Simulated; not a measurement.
# What PBE and RPA@PBE cost for Sn3O3

Sn3O3 has 6 atoms, and is taken here with a charge of −1 and with spin multiplicity 2. A run at the RPA@PBE/def2-TZVPD level (288 basis functions) took 25 s, on 4 threads of an Intel Xeon Platinum 8259CL (Cascade Lake), building on an earlier run. Every run below took under a minute.

Neighbour distances: Sn–O 2.00 to 2.09 Å. Single points, computed with an electronic-structure code. Settings: def2-TZVPD (288 functions); unrestricted; no search from other starts; core potential; started from an earlier run. Each one ran with 4 threads of an Intel Xeon Platinum 8259CL (Cascade Lake).

| Method | Energy (hartree) | Correlation energy (hartree) | Wall time | Notes |
| --- | --- | --- | --- | --- |
| PBE-D4 | −868.69736 | – | 16 s | also forces |
| r²SCAN-D4 | −869.04532 | – | 15 s |  |
| PBE0-D4 | −868.67768 | – | 22 s |  |
| B2PLYP | −868.15469 | – | 27 s | 15 frozen orbitals |
| MP2 | −866.57689 | −1.66964 | 26 s | 15 frozen orbitals |
| RPA@PBE | −867.14673 | −2.36394 | 25 s | 15 frozen orbitals |

No ratio to PBE-D4 is drawn for the higher levels, since the runs differ in settings. The highest filled level lies above zero in at least one run, where the extra charge is then held only by the finite basis.

The RPA@PBE run was launched with `dft run in.yaml --threads 4 --pin off --events-out ev --progress --plain --max-ram 4787MiB`.

Times are wall-clock times, each measured once on a host shared with other jobs, which makes it rough. The program was a development build of December 2026, and later builds may differ in speed. Results belong to these settings; their convergence is not shown here.
